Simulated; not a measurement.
# What PBE and r²SCAN cost for PBr3

The system is a crystal of composition PBr3. A relaxation of cell and atoms at the r²SCAN-D3(BJ) level (16 atoms, 4×2×4 k mesh) needed 6.7 min, on 4 threads of an Intel Xeon at 2.5 GHz (Skylake/Cascade Lake).

Starting cell: 16 atoms, space group Pnma, edges of 7.885, 10.124 and 6.484 Å, angles of 90°, 32.35 Å³ per atom. Relaxation of cell and atoms, run with an electronic-structure code. Settings: plane waves to 500 eV with PAW; a 4×2×4 k mesh; no spin polarisation. r²SCAN-D3(BJ) took 6.7 min on 4 threads of an Intel Xeon at 2.5 GHz (Skylake/Cascade Lake). Result: relaxed volume 32.40 Å³/atom, gap 3.35 eV.

Starting cell: 16 atoms, space group Pnma, edges of 8.323, 10.168 and 6.599 Å, angles of 90°, 34.90 Å³ per atom. Relaxation of cell and atoms, run with an electronic-structure code. Settings: plane waves to 420 eV with PAW; a 4×2×4 k mesh; no spin polarisation. PBE took 7.0 min on 1 thread of an Arm Neoverse V1. Result: relaxed volume 43.30 Å³/atom, gap 3.29 eV.

The r²SCAN-D3(BJ) run was launched with `dft run input.yaml --threads 4 --pin off --max-ram 9216MiB --backend cpu --events-out ev --progress --plain --runs-dir out`.

Times are wall-clock times, each measured once on a host shared with other jobs, which makes it rough. The program was a development build of December 2026, and later builds may differ in speed. Gaps are read on the k mesh, which can miss the band edges. The results hold for the settings shown, and need not be converged.
